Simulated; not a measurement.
# C5H9BF2: results and run times by method

C5H9BF2 (SMILES CCCC=CB(F)F) has 17 atoms, and is taken here as neutral and with spin multiplicity 1. A run at the CCSD(T)/def2-SVP level (157 basis functions) finished in 56 s, on 4 threads of an Arm Neoverse V2. Every run below took under a minute.

Neighbour distances: B–F 1.33 Å, C–C 1.35 to 1.54 Å, B–C 1.54 Å, C–H 1.10 to 1.11 Å. Single points, run with an electronic-structure code. Each run used 4 threads of an Arm Neoverse V2.

| Method | Basis | Energy (hartree) | Correlation energy (hartree) | Wall time | Notes |
| --- | --- | --- | --- | --- | --- |
| MP2 | def2-TZVPP (374 functions) | −419.87281 | −1.42922 | 11 s | 8 frozen orbitals |
| CCSD(T) | def2-SVP (157 functions) | −419.19392 | −1.23960 | 56 s | 8 frozen orbitals |

No ratio is drawn from the two times, since the runs differ in settings.

Another geometry was used too. Neighbour distances: B–F 1.32 Å, C–C 1.34 to 1.53 Å, B–C 1.54 Å, C–H 1.08 to 1.09 Å. Single point, computed with an electronic-structure code. Settings: def2-SVP (157 functions); no search from other starts. r²SCAN-D4 took 2.0 s on 4 threads of an Arm Neoverse V2. Result: energy −420.06646 hartree.

The CCSD(T)/def2-SVP run was launched with `dft run input.yaml --threads 4 --pin off --max-ram 7830MiB --events-out events.jsonl --progress --plain --runs-dir runs`.

Each time is the wall time of a single run on a host shared with other jobs, which makes it rough. The program was a development build of December 2026, and later builds may differ in speed. Unless noted, its times include a search for a lower state from other starts. Results belong to these settings; their convergence is not shown here.
